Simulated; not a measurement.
C56H30: results and run times by method

C56H30 has 86 atoms, and is taken here with a charge of +1 and with spin multiplicity 2. A run at the PBE0-D4/def2-SVP level (934 basis functions) needed 20 s, on one NVIDIA H100 GPU and 4 threads of an AMD EPYC 7R13 (Zen 3). Every run below took under a minute.

Neighbour distances: C–C 1.23 to 1.43 Å, C–H 1.08 to 1.10 Å. Single points, run with an electronic-structure code. Settings: def2-SVP (934 functions); unrestricted; no search from other starts; density fitting. Hardware for each run: one NVIDIA H100 GPU and 4 threads of an AMD EPYC 7R13 (Zen 3).

Method      Energy (hartree)  Wall time  Notes
PBE-D4      −2147.33165       10 s       started from an earlier run
PBE0-D4     −2147.44473       20 s
r²SCAN0-D4  −2148.39117       29 s       started from an earlier run

No ratio to PBE-D4 is drawn for PBE0-D4 or r²SCAN0-D4, because of different settings or a start from an earlier run.

The PBE0-D4 run was launched with:
    dft run in.yaml --threads 4 --pin off --events-out ev --progress --plain --max-ram 46080MiB --backend cuda --devices 0, --max-vram 37GiB

Each time is the wall time of a single run on a shared host, where other jobs can slow it. Other jobs may have used the GPU too. The times of the program are those of a development build of December 2026. Results belong to these settings; their convergence is not shown here.
